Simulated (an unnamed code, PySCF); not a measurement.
# The cost of calculations on C3H12AlNO

C3H12AlNO (SMILES CC(C)[O][AlH2-][NH3+]) has 18 atoms, and is taken here as neutral and with spin multiplicity 1. A run at the CCSD(T)/def2-SVP level (148 basis functions) finished in 33 s in the unnamed code, on 4 threads of an Arm Neoverse V1.

Neighbour distances include: Al–O 1.75 Å, Al–N 2.05 Å, C–O 1.40 Å, C–C 1.53 Å. Single points, run with the unnamed code. Hardware for each run: 4 threads of an Arm Neoverse V1.

| Method | Basis | Energy (hartree) | Correlation energy (hartree) | Wall time | Notes |
| --- | --- | --- | --- | --- | --- |
| MP2 | def2-TZVPP (365 functions) | −493.09658 | −1.08942 | 9.3 s | 10 frozen orbitals |
| CCSD(T) | def2-SVP (148 functions) | −492.61355 | −0.97731 | 33 s | 10 frozen orbitals |

No ratio is drawn from the two times, since the runs differ in settings.

Another geometry was used too. Neighbour distances include: Al–O 1.66 Å, Al–N 2.09 Å, C–O 1.39 Å, C–C 1.53 Å. TDDFT calculation with polarisability, run with PySCF 2.14.0 (with in-house routines). Settings: def2-SVPD (223 functions); density fitting; PBE0 (6 singlets and 2 triplets). Result: lowest singlet excitation 5.36 eV, HOMO–LUMO gap 6.36 eV.

Neighbour distances include: Al–O 1.66 Å, Al–N 2.09 Å, C–O 1.39 Å, C–C 1.53 Å. Single point, computed with the unnamed code. Settings: def2-SVP (148 functions); no search from other starts. r²SCAN-D4 took 1.9 s on 4 threads of an Arm Neoverse V1. Result: energy −493.57665 hartree.

The CCSD(T)/def2-SVP run was launched with `dft run input.yaml --threads 4 --pin off --max-ram 7830MiB --events-out events.jsonl --progress --plain --runs-dir runs`.

Times are wall-clock times, each measured once on a shared host, where other jobs can slow it. The unnamed code was a development build of December 2026, and later builds may differ in speed. Unless noted, its times include a search for a lower state from other starts. Results belong to these settings; their convergence is not shown here.
